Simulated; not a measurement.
# How long does r²SCAN50 take for SiNH3O2Cl?

SiNH3O2Cl has 8 atoms, and is taken here with a charge of +1 and with spin multiplicity 1. A run at the r²SCAN50-D3(BJ)/cc-pVTZ-DK level (200 basis functions) took 8.0 s, on 4 threads of an Arm Neoverse V1.

Neighbour distances include: Si–Cl 2.05 Å, Si–O 1.62 to 1.63 Å, Si–N 1.73 Å, O–H 0.96 Å. Single points with forces, computed with an electronic-structure code. Each run used 4 threads of an Arm Neoverse V1.
- LC-ωPBE (6-31++G**, 116 functions): 4.8 s; energy −955.98668 hartree
- r²SCAN50-D3(BJ) (cc-pVTZ-DK, 200 functions): 8.0 s; energy −958.41110 hartree

No ratio is drawn from the two times, since the runs differ in settings.

The r²SCAN50-D3(BJ)/cc-pVTZ-DK run was launched with `dft run in.yaml --threads 4 --pin off --events-out ev --progress --plain --max-ram 10444MiB`.

Times are wall-clock times, each measured once on a host shared with other jobs, which makes it rough. The program was a development build of December 2026, and later builds may differ in speed. Unless noted, its times include a search for a lower state from other starts. Results belong to these settings; their convergence is not shown here.
